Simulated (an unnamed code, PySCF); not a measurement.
# C2H9ClP2Si2: results and run times by method

C2H9ClP2Si2 (SMILES P[SiH]1CC[SiH](Cl)P1) has 16 atoms, and is taken here as neutral and with spin multiplicity 1. A run at the CCSD(T)/def2-SVP level (163 basis functions) finished in 34 s in the unnamed code, on 4 threads of an Arm Neoverse V1.

Neighbour distances include: Si–Cl 2.02 Å, Si–P 2.25 Å, Si–C 1.92 Å, C–C 1.53 Å. NMR calculations, computed with PySCF 2.14.0 (with in-house routines). Settings: density fitting. Each one ran with 1 thread of an AMD EPYC.

| Method | Basis | Mean C shielding (ppm) | Mean H shielding (ppm) | HOMO–LUMO gap (eV) |
| --- | --- | --- | --- | --- |
| revPBE | pcSseg-1 (199 functions) | 161.0 | 29.64 | 4.78 |
| PBE0 | def2-SVP (163 functions) | 177.9 | 29.85 | 6.74 |

Another geometry was used too. Neighbour distances include: Si–Cl 2.10 Å, Si–P 2.27 to 2.31 Å, Si–C 1.90 to 1.93 Å, C–C 1.54 Å. Single points, computed with the unnamed code. Hardware for each run: 4 threads of an Arm Neoverse V1.

| Method | Basis | Energy (hartree) | Correlation energy (hartree) | Wall time | Notes |
| --- | --- | --- | --- | --- | --- |
| MP2 | def2-TZVPP (398 functions) | −1801.07526 | −1.08633 | 16 s | 27 frozen orbitals |
| CCSD(T) | def2-SVP (163 functions) | −1800.27676 | −0.97344 | 34 s | 27 frozen orbitals |

No ratio is drawn from the two times, since the runs differ in settings.

Another geometry was used too. Neighbour distances include: Si–Cl 2.01 Å, Si–P 2.25 to 2.26 Å, Si–C 1.92 Å, C–C 1.53 Å. Single point, computed with the unnamed code. Settings: def2-SVP (163 functions); no search from other starts. r²SCAN-D4 took 2.9 s on 4 threads of an Arm Neoverse V1. Result: energy −1802.83556 hartree.

The CCSD(T)/def2-SVP run was launched with `dft run input.yaml --threads 4 --pin off --max-ram 7830MiB --events-out events.jsonl --progress --plain --runs-dir runs`.

Each time is the wall time of a single run on a host shared with other jobs, which makes it rough. The times of the unnamed code are those of a development build of December 2026. Unless noted, its times include a search for a lower state from other starts. Results belong to these settings; their convergence is not shown here.
